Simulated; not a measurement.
The cost of calculations on C2H6MgSn

C2H6MgSn has 10 atoms, and is taken here as neutral and with spin multiplicity 1. A run at the r²SCAN-D4/def2-SVP level (102 basis functions) needed 2.2 s, on 2 threads of an Intel Xeon at 2.7 GHz.

Neighbour distances include: Mg–Sn 3.03 Å, Sn–C 2.28 Å, Mg–C 2.09 to 2.70 Å, C–C 1.51 Å. Single points, computed with an electronic-structure code. Hardware for each run: 2 threads of an Intel Xeon at 2.7 GHz.

Method     Basis                     Energy (hartree)  Wall time  Notes
r²SCAN-D4  def2-SVP (102 functions)  −494.00842        2.2 s      no search from other starts; core potential
HF         STO-3G (52 functions)     −6238.60570       0.77 s

No ratio is drawn from the two times, since the runs differ in settings.

The r²SCAN-D4/def2-SVP run was launched with:
    dft run input.yaml --threads 2 --pin off --max-ram 4350MiB --events-out events.jsonl --progress --plain --runs-dir runs

Each time is the wall time of a single run on a shared host, where other jobs can slow it. The times of the program are those of a development build of December 2026. Unless noted, its times include a search for a lower state from other starts. The results hold for the settings shown, and need not be converged.
